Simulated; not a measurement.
# The cost of calculations on C5H5NOSi

C5H5NOSi (SMILES N#Cc1ccoc1[SiH3]) has 13 atoms, and is taken here as neutral and with spin multiplicity 1. A run at the CCSD(T)/def2-SVP level (141 basis functions) needed 75 s, on 2 threads of an Intel Xeon at 2.5 GHz (Skylake/Cascade Lake).

Neighbour distances include: Si–C 1.88 Å, C–O 1.35 Å, C–N 1.16 Å, C–C 1.36 to 1.43 Å. Single points, computed with an electronic-structure code. Hardware for each run: 2 threads of an Intel Xeon at 2.5 GHz (Skylake/Cascade Lake).

| Method | Basis | Energy (hartree) | Correlation energy (hartree) | Wall time | Notes |
| --- | --- | --- | --- | --- | --- |
| MP2 | def2-TZVPP (329 functions) | −611.89969 | −1.31319 | 39 s | 12 frozen orbitals |
| CCSD(T) | def2-SVP (141 functions) | −611.27805 | −1.16148 | 75 s | 12 frozen orbitals |

No ratio is drawn from the two times, since the runs differ in settings.

Another geometry was used too. Neighbour distances include: Si–C 1.88 Å, C–O 1.34 to 1.35 Å, C–N 1.15 Å, C–C 1.36 to 1.42 Å. Single point, computed with an electronic-structure code. Settings: def2-SVP (141 functions); no search from other starts. r²SCAN-D4 took 1.6 s on 4 threads of an Arm Neoverse V2. Result: energy −612.42282 hartree.

The CCSD(T)/def2-SVP run was launched with `dft run input.yaml --threads 2 --pin off --max-ram 5220MiB --events-out events.jsonl --progress --plain --runs-dir runs`.

Each time is the wall time of a single run on a shared host, where other jobs can slow it. The program was a development build of December 2026, and later builds may differ in speed. Unless noted, its times include a search for a lower state from other starts. Results belong to these settings; their convergence is not shown here.
